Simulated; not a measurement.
# How long does CCSD(T) take for C2H9N2Nb?

C2H9N2Nb (SMILES [CH3][Nb]([CH3])(=[NH])[NH2]) has 14 atoms, and is taken here as neutral and with spin multiplicity 1. A run at the CCSD(T)/def2-TZVPP level (306 basis functions) needed 17 min, on 4 threads of an Intel Xeon Platinum 8259CL (Cascade Lake).

Neighbour distances: Nb–N 1.74 to 1.97 Å, Nb–C 2.17 Å, N–H 1.01 Å, C–H 1.09 to 1.10 Å. Single points, computed with an electronic-structure code. Settings: core potential. Hardware for each run: 4 threads of an Intel Xeon Platinum 8259CL (Cascade Lake).

| Method | Basis | Energy (hartree) | Correlation energy (hartree) | HOMO–LUMO gap (eV) | Dipole (D) | Wall time | Notes |
| --- | --- | --- | --- | --- | --- | --- | --- |
| LDA | def2-TZVPP (306 functions) | −246.47265 | – | 3.65 | – | 3.5 s |  |
| revPBE-D4 | def2-TZVPP (306 functions) | −248.28538 | – | 3.74 | – | 5.5 s |  |
| B97M-V | def2-TZVPP (306 functions) | −248.24943 | – | 4.22 | – | 15 s |  |
| r²SCAN-D4 | def2-TZVPP (306 functions) | −248.18251 | – | 4.14 | 1.48 | 9.5 s | also forces |
| HSE06-D4 | def2-TZVPP (306 functions) | −248.00593 | – | 5.12 | – | 8.0 s |  |
| PBE0-D4 | def2-TZVPP (306 functions) | −248.01825 | – | 5.90 | – | 7.5 s |  |
| ωB97X-V | def2-TZVPP (306 functions) | −248.15021 | – | 10.50 | – | 17 s |  |
| PBE-QIDH | def2-TZVPP (306 functions) | −247.92521 | – | – | – | 15 s | 4 frozen orbitals |
| MP2 | def2-QZVPP (579 functions) | −247.74259 | −1.37513 | – | – | 40 s | 4 frozen orbitals |
| RPA@PBE | def2-TZVPP (306 functions) | −248.25851 | −1.97637 | – | – | 9.5 s | 4 frozen orbitals |
| CCSD(T) | def2-TZVPP (306 functions) | −247.70289 | −1.34948 | – | – | 17 min | 4 frozen orbitals |

On like hardware and at like settings, PBE-QIDH/def2-TZVPP took about 4.2 times as long as LDA/def2-TZVPP, RPA@PBE/def2-TZVPP about 2.7 times and CCSD(T)/def2-TZVPP about 300 times. No ratio to LDA/def2-TZVPP is drawn for r²SCAN-D4/def2-TZVPP or MP2/def2-QZVPP, since the runs differ in settings.

The CCSD(T)/def2-TZVPP run was launched with `dft run in.yaml --threads 4 --pin off --events-out ev --progress --plain --max-ram 11315MiB`.

Times are wall-clock times, each measured once on a host shared with other jobs, which makes it rough. The times of the program are those of a development build of December 2026. Unless noted, its times include a search for a lower state from other starts. Results belong to these settings; their convergence is not shown here.
